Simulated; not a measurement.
# Ge3Si at 6 levels of theory: results, times and hardware

Ge3Si has 4 atoms, and is taken here as neutral and with spin multiplicity 1. A run at the CCSD(T)/def2-TZVPP level (186 basis functions) finished in 31 s, on 4 threads of an Arm Neoverse V1, building on an earlier run. Every run below took under a minute.

Neighbour distances: Ge–Ge 2.48 to 2.60 Å, Ge–Si 2.41 Å. Single points, run with an electronic-structure code. Settings: no search from other starts; started from an earlier run. Each run used 4 threads of an Arm Neoverse V1.
- PBE-D4 (def2-TZVP, 181 functions; also forces): 2.1 s; energy −6519.45648 hartree, HOMO–LUMO gap 1.10 eV, dipole 0.58 D
- r²SCAN-D4 (def2-TZVP, 181 functions): 4.2 s; energy −6520.46340 hartree, HOMO–LUMO gap 1.29 eV
- CAM-B3LYP-D4 (def2-TZVP, 181 functions): 4.3 s; energy −6520.86297 hartree, HOMO–LUMO gap 4.65 eV
- PBE0-D4 (def2-TZVP, 181 functions): 4.2 s; energy −6519.61971 hartree, HOMO–LUMO gap 2.61 eV
- ωB97M-V (def2-TZVP, 181 functions): 13 s; energy −6520.15150 hartree, HOMO–LUMO gap 6.14 eV
- CCSD(T) (def2-TZVPP, 186 functions; 32 frozen orbitals): 31 s; energy −6515.86851 hartree, correlation energy −0.85771 hartree

No ratio to PBE-D4/def2-TZVP is drawn for the higher levels, since the runs differ in settings.

The CCSD(T)/def2-TZVPP run was launched with `dft run in.yaml --threads 4 --pin off --events-out ev --progress --plain --max-ram 4787MiB`.

Each time is the wall time of a single run on a host shared with other jobs, which makes it rough. The times of the program are those of a development build of December 2026. Results belong to these settings; their convergence is not shown here.
